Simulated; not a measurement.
# The cost of calculations on GeSiHO

GeSiHO has 4 atoms, and is taken here with a charge of +1 and with spin multiplicity 1. A run at the CCSDT(Q)/cc-pVTZ level (121 basis functions) took 18 s, on one NVIDIA H100 GPU and 2 threads of an AMD EPYC 7R13 (Zen 3). Every run below took under a minute.

Neighbour distances: Ge–Si 2.37 Å, Ge–O 2.06 Å, Si–O 1.59 Å, Ge–H 1.55 Å. Single points, run with an electronic-structure code.

| Method | Basis | Energy (hartree) | Correlation energy (hartree) | HOMO–LUMO gap (eV) | Wall time | Hardware | Notes |
| --- | --- | --- | --- | --- | --- | --- | --- |
| PBE | cc-pVDZ (64 functions) | −2441.45103 | – | 2.45 | 3.6 s | 1 thread, AMD EPYC |  |
| r²SCAN | cc-pVDZ (64 functions) | −2441.90295 | – | – | 7.5 s | 1 thread, AMD EPYC | also forces |
| HF | cc-pVDZ (64 functions) | −2439.41574 | – | 9.74 | 4.4 s | 1 thread, AMD EPYC | also forces |
| B3LYP | cc-pVDZ (64 functions) | −2442.04747 | – | – | 4.5 s | 1 thread, AMD EPYC |  |
| r²SCAN0 | cc-pVDZ (64 functions) | −2441.86091 | – | – | 8.5 s | 1 thread, AMD EPYC |  |
| ωB97M-V | cc-pVDZ (64 functions) | −2441.84017 | – | 8.40 | 17 s | 1 thread, AMD EPYC | also forces |
| PBE-QIDH | cc-pVDZ (64 functions) | −2441.00194 | – | – | 8.0 s | 1 thread, AMD EPYC | 20 frozen orbitals |
| RPA@PBE | cc-pVDZ (64 functions) | −2439.93189 | −0.55959 | – | 7.0 s | 1 thread, AMD EPYC | 20 frozen orbitals |
| MRCISD+Q(8,8) | cc-pVDZ (64 functions) | −2439.79327 | – | – | 46 s | 1 thread, AMD EPYC | frozen core |
| CCSD(T) | cc-pVDZ (64 functions) | −2439.79395 | −0.37821 | – | 12 s | 1 thread, AMD EPYC | 20 frozen orbitals; also forces |
| CCSD(T) | cc-pVTZ (121 functions) | −2439.99524 | −0.45905 | – | 26 s | 1 thread, AMD EPYC 7R13 (Zen 3) | 20 frozen orbitals; also forces |
| BCCD(T) | cc-pVDZ (64 functions) | −2439.79428 | −0.37855 | – | 8.0 s | 1 thread, AMD EPYC | 20 frozen orbitals |
| CCSDT(Q) | cc-pVDZ (64 functions) | −2439.79696 | −0.38122 | – | 54 s | 1 thread, AMD EPYC | 20 frozen orbitals |
| CCSDT(Q) | cc-pVTZ (121 functions) | −2439.99794 | −0.46175 | – | 18 s | 1 × NVIDIA H100 + 2 threads, AMD EPYC 7R13 (Zen 3) | 20 frozen orbitals |

With matching settings and hardware, RPA@PBE/cc-pVDZ took about 1.5 times as long as B3LYP/cc-pVDZ, MRCISD+Q(8,8)/cc-pVDZ about 10 times and CCSDT(Q)/cc-pVDZ about 12 times. No ratio to B3LYP/cc-pVDZ is drawn for some of the others, because of different hardware or settings or possibly different loads on the hosts. CCSDT(Q)/cc-pVTZ lies 2.70 millihartree below CCSD(T)/cc-pVTZ.

The CCSDT(Q)/cc-pVTZ run was launched with `dft run in.yaml --threads 2 --pin off --events-out ev --progress --plain --max-ram 24576MiB --backend cuda --devices 0, --max-vram 18GiB`.

Each time is the wall time of a single run on a host shared with other jobs, which makes it rough. Other jobs may have used the GPU too. The program was a development build of December 2026, and later builds may differ in speed. Unless noted, its times include a search for a lower state from other starts. Results belong to these settings; their convergence is not shown here.
